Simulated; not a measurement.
# How long does r²SCAN take for VRh2Zn?

The system is a crystal of composition VRh2Zn. A relaxation of cell and atoms at the r²SCAN level (4 atoms, 14×14×14 k mesh) finished in 6.2 min, on 1 thread of an Intel Xeon Platinum 8488C (Sapphire Rapids). Every run below took under ten minutes.

Starting cell: 4 atoms, space group Fm-3m, edges of 4.264 Å, angles of 60°, 13.70 Å³ per atom. Relaxations of cell and atoms, run with an electronic-structure code. Settings: a 14×14×14 k mesh.
- PBE (plane waves to 420 eV with PAW; no spin polarisation): 28 s on 1 thread of an Arm Neoverse V2; relaxed volume 13.71 Å³/atom, no gap
- r²SCAN (plane waves to 500 eV with PAW; spin-polarised; also populations): 6.2 min on 1 thread of an Intel Xeon Platinum 8488C (Sapphire Rapids); relaxed volume 13.39 Å³/atom, no gap, net moment 0.95 μB

No ratio is drawn from the two times, since the runs differ in hardware and settings.

The r²SCAN run was launched with `dft run input.yaml --threads 1 --pin off --max-ram 2560MiB --backend cpu --events-out ev --progress --plain --runs-dir out`.

Each time is the wall time of a single run on a host shared with other jobs, which makes it rough. The program was a development build of December 2026, and later builds may differ in speed. With spin, its times can include a search for a lower state. Some runs may not have reached the lowest state. Results belong to these settings; their convergence is not shown here.
